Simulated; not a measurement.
# The cost of calculations on Pt2Cu

Pt2Cu has 3 atoms, and is taken here as neutral and with spin multiplicity 2. A run at the CCSD(T)/def2-TZVPD level (134 basis functions) finished in 2.3 min, on 4 threads of an Arm Neoverse V1, building on an earlier run. Every run below took under five minutes.

Neighbour distances: Pt–Pt 2.49 Å, Pt–Cu 2.42 Å. Single points, computed with an electronic-structure code. Settings: def2-TZVPD (134 functions); unrestricted; no search from other starts; core potential; started from an earlier run. Each one ran with 4 threads of an Arm Neoverse V1.
- PBE-D4: 19 s; energy −1879.07924 hartree
- r²SCAN-D4: 36 s; energy −1879.30414 hartree
- PBE0-D4: 17 s; energy −1878.94664 hartree
- CCSD(T) (9 frozen orbitals): 2.3 min; energy −1876.97608 hartree, correlation energy −1.22407 hartree

No ratio to PBE-D4 is drawn for r²SCAN-D4, PBE0-D4 or CCSD(T), because of different settings or a start from an earlier run. The T1 diagnostic reaches 0.062, so coupled cluster is less dependable here than usual.

The CCSD(T) run was launched with `dft run in.yaml --threads 4 --pin off --events-out ev --progress --plain --max-ram 3916MiB`.

Each time is the wall time of a single run on a host shared with other jobs, which makes it rough. The program was a development build of December 2026, and later builds may differ in speed. The results hold for the settings shown, and need not be converged.
